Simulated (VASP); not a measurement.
# Timings for Mo5Si: PBE and r²SCAN

The system is a crystal of composition Mo5Si. A run at the r²SCAN level (6 atoms, 12×12×4 k mesh) needed 34 min in VASP, with 1 MPI rank on an Intel Xeon.

Cell: 6 atoms, space group Cmmm, edges of 2.749, 2.749 and 12.875 Å, angles of 90°, 90° and 108.9°, 15.34 Å³ per atom. Single points with forces and stress, run with VASP 6.6.1. Settings: a 12×12×4 k mesh; no spin polarisation.
- PBE (plane waves to 520 eV with PAW (Mo_sv, Si); also fields on a grid): 18 min with 1 MPI rank on an Intel Xeon Platinum 8259CL (Cascade Lake); no gap, pressure 0.4 GPa, largest force 0.007 eV/Å
- r²SCAN (plane waves to 550 eV with PAW (Mo_sv, Si)): 34 min with 1 MPI rank on an Intel Xeon; no gap, pressure −2.0 GPa, largest force 0.092 eV/Å

No cost ratio is given, since the runs differ in hardware and settings. The time of r²SCAN includes a first step with PBE, which took 7.6 min.

Each step of the r²SCAN run was launched with `mpirun -np 1 vasp_std > vasp.out`.

Times are wall-clock times, each measured once on a host shared with other jobs, which makes it rough. The results hold for the settings shown, and need not be converged.
